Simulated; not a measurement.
# What HF and r²SCAN cost for BSi2H3F

BSi2H3F (SMILES B[SiH][Si]F) has 7 atoms, and is taken here as neutral and with spin multiplicity 2. A run at the r²SCAN-D4/def2-SVP level (79 basis functions) took 2.9 s, on 1 thread of an Intel Xeon 6975P-C (Granite Rapids). Every run below took under ten seconds.

Neighbour distances include: Si–Si 2.25 Å, Si–F 1.67 Å, B–Si 1.91 Å, Si–H 1.50 Å. Single points, computed with an electronic-structure code. Settings: unrestricted. Each run used 1 thread of an Intel Xeon 6975P-C (Granite Rapids).
- r²SCAN-D4 (def2-SVP, 79 functions; no search from other starts): 2.9 s; energy −705.01129 hartree
- HF (STO-3G, 31 functions): 0.30 s; energy −695.26385 hartree

No ratio is drawn from the two times, since the runs differ in settings.

The r²SCAN-D4/def2-SVP run was launched with `dft run input.yaml --threads 1 --pin off --max-ram 2610MiB --events-out events.jsonl --progress --plain --runs-dir runs`.

Times are wall-clock times, each measured once on a host shared with other jobs, which makes it rough. The times of the program are those of a development build of December 2026. Unless noted, its times include a search for a lower state from other starts. The results hold for the settings shown, and need not be converged.
